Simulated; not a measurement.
# Timings for C6H5F3: r²SCAN and PBE0

C6H5F3 (SMILES FC(F)(F)C1=CC=CC1) has 14 atoms, and is taken here as neutral and with spin multiplicity 3, which need not be its ground state. A run at the PBE0/def2-SVPD level (229 basis functions) finished in 12 s, on 4 threads of an Arm Neoverse V1.

Neighbour distances: C–F 1.35 to 1.36 Å, C–C 1.36 to 1.50 Å, C–H 1.10 to 1.11 Å. Single point, computed with an electronic-structure code. Settings: def2-SVPD (229 functions); unrestricted. PBE0 took 12 s on 4 threads of an Arm Neoverse V1. Result: energy −530.12801 hartree.

Another geometry was used too. Neighbour distances: C–F 1.34 to 1.35 Å, C–C 1.34 to 1.50 Å, C–H 1.07 to 1.09 Å. Single point, run with an electronic-structure code. Settings: def2-SVP (151 functions); unrestricted; no search from other starts. r²SCAN-D4 took 15 s on 2 threads of an Intel Xeon at 2.5 GHz (Skylake/Cascade Lake). Result: energy −530.39155 hartree.

The PBE0/def2-SVPD run was launched with `dft run input.yaml --threads 4 --pin off --max-ram 7830MiB --events-out events.jsonl --progress --plain --runs-dir runs`.

Times are wall-clock times, each measured once on a shared host, where other jobs can slow it. The program was a development build of December 2026, and later builds may differ in speed. Unless noted, its times include a search for a lower state from other starts. The results hold for the settings shown, and need not be converged.
